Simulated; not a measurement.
# How long does HSE06 take for Ga32As31S?

The system is a supercell of composition Ga32As31S with a charge of −1 per cell. A run at the HSE06 level (64 atoms, 1×1×1 shifted k mesh) needed 40 s, on one NVIDIA GB200 GPU and 8 threads of an Arm Neoverse V2. Every run below took under a minute.

Cell: 64 atoms, edges of 11.320 Å, angles of 90°, 22.67 Å³ per atom. Single points with forces, populations and analysis of states, computed with an electronic-structure code. Settings: a 1×1×1 shifted k mesh; no spin polarisation; symmetry off. Each run used one NVIDIA GB200 GPU and 8 threads of an Arm Neoverse V2.
- r²SCAN (plane waves to 500 eV with PAW): 4.9 s; gap 0.43 eV, largest force 0.049 eV/Å
- HSE06 (plane waves to 420 eV with PAW): 40 s; largest force 0.048 eV/Å

No ratio is drawn from the two times, since the runs differ in settings. At one k point in this cell, the results of HSE06 may be off.

The HSE06 run was launched with `dft run in.yaml --threads 8 --pin off --max-ram 118750MiB --runs-dir r --events-out ev --progress --plain --backend cuda --devices 0, --max-vram 170GiB`.

Each time is the wall time of a single run on a shared host, where other jobs can slow it. Other jobs may have used the GPU too. The times of the program are those of a development build of December 2026. Gaps lie between the cell's highest filled and lowest empty level on the k mesh. Results belong to these settings; their convergence is not shown here.
